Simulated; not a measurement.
# What r²SCAN and PBE0 cost for CHAuS2

CHAuS2 (SMILES S=C[S][Au]) has 5 atoms, and is taken here as neutral and with spin multiplicity 3, which need not be its ground state. A run at the PBE0/def2-TZVPD level (181 basis functions) took 18 s, on 2 threads of an Intel Xeon at 2.7 GHz.

Neighbour distances: Au–S 2.33 Å, C–S 1.63 to 1.70 Å, C–H 1.11 Å. Single point, computed with an electronic-structure code. Settings: def2-TZVPD (181 functions); unrestricted; core potential. PBE0 took 18 s on 2 threads of an Intel Xeon at 2.7 GHz. Result: energy −970.47715 hartree.

Another geometry was used too. Neighbour distances: Au–S 2.31 Å, C–S 1.62 to 1.72 Å, C–H 1.08 Å. Single point, computed with an electronic-structure code. Settings: def2-SVP (87 functions); unrestricted; no search from other starts; core potential. r²SCAN-D4 took 3.0 s on 2 threads of an Intel Xeon at 2.7 GHz. Result: energy −970.45698 hartree.

The PBE0/def2-TZVPD run was launched with `dft run input.yaml --threads 2 --pin off --max-ram 4350MiB --events-out events.jsonl --progress --plain --runs-dir runs`.

Each time is the wall time of a single run on a host shared with other jobs, which makes it rough. The times of the program are those of a development build of December 2026. Unless noted, its times include a search for a lower state from other starts. The results hold for the settings shown, and need not be converged.
